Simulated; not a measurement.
# How long does CCSD(T) take for C6H5NO2?

C6H5NO2 (SMILES N#CC1=C(O)CC(O)=C1) has 14 atoms, and is taken here as neutral and with spin multiplicity 1. A run at the CCSD(T)/def2-SVP level (151 basis functions) needed 1.8 min, on 2 threads of an Arm Neoverse V2. Every run below took under five minutes.

Neighbour distances include: C–O 1.33 to 1.35 Å, C–N 1.17 Å, C–C 1.36 to 1.50 Å, O–H 0.97 Å. Single points, computed with an electronic-structure code. Hardware for each run: 2 threads of an Arm Neoverse V2.

| Method | Basis | Energy (hartree) | Correlation energy (hartree) | Wall time | Notes |
| --- | --- | --- | --- | --- | --- |
| MP2 | def2-TZVPP (349 functions) | −436.01149 | −1.59528 | 25 s | 9 frozen orbitals |
| CCSD(T) | def2-SVP (151 functions) | −435.30007 | −1.38628 | 1.8 min | 9 frozen orbitals |

No ratio is drawn from the two times, since the runs differ in settings.

Another geometry was used too. Neighbour distances include: C–O 1.34 to 1.35 Å, C–N 1.15 Å, C–C 1.34 to 1.50 Å, O–H 0.96 to 0.97 Å. Single point, computed with an electronic-structure code. Settings: def2-SVP (151 functions); no search from other starts. r²SCAN-D4 took 3.9 s on 2 threads of an Arm Neoverse V2. Result: energy −436.23675 hartree, HOMO–LUMO gap 3.23 eV.

The CCSD(T)/def2-SVP run was launched with `dft run input.yaml --threads 2 --pin off --max-ram 5220MiB --events-out events.jsonl --progress --plain --runs-dir runs`.

Times are wall-clock times, each measured once on a shared host, where other jobs can slow it. The program was a development build of December 2026, and later builds may differ in speed. Unless noted, its times include a search for a lower state from other starts. The results hold for the settings shown, and need not be converged.
